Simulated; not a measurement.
# Timings for C4H2ClF3N2: HF and r²SCAN

C4H2ClF3N2 (SMILES FC(F)(F)n1ccnc1Cl) has 12 atoms, and is taken here as neutral and with spin multiplicity 1. A run at the r²SCAN-D4/def2-SVP level (154 basis functions) finished in 7.8 s, on 2 threads of an Intel Xeon at 2.5 GHz (Skylake/Cascade Lake). Every run below took under ten seconds.

Neighbour distances include: C–Cl 1.68 Å, C–F 1.33 to 1.34 Å, C–N 1.29 to 1.41 Å, C–C 1.36 Å. Single points, computed with an electronic-structure code. Each run used 2 threads of an Intel Xeon at 2.5 GHz (Skylake/Cascade Lake).
- r²SCAN-D4 (def2-SVP, 154 functions; no search from other starts): 7.8 s; energy −1021.99852 hartree, HOMO–LUMO gap 5.08 eV
- HF (STO-3G, 56 functions): 1.6 s; energy −1006.93689 hartree

No cost ratio is given, since the runs differ in settings.

The r²SCAN-D4/def2-SVP run was launched with `dft run input.yaml --threads 2 --pin off --max-ram 5220MiB --events-out events.jsonl --progress --plain --runs-dir runs`.

Each time is the wall time of a single run on a host shared with other jobs, which makes it rough. The times of the program are those of a development build of December 2026. Unless noted, its times include a search for a lower state from other starts. The results hold for the settings shown, and need not be converged.
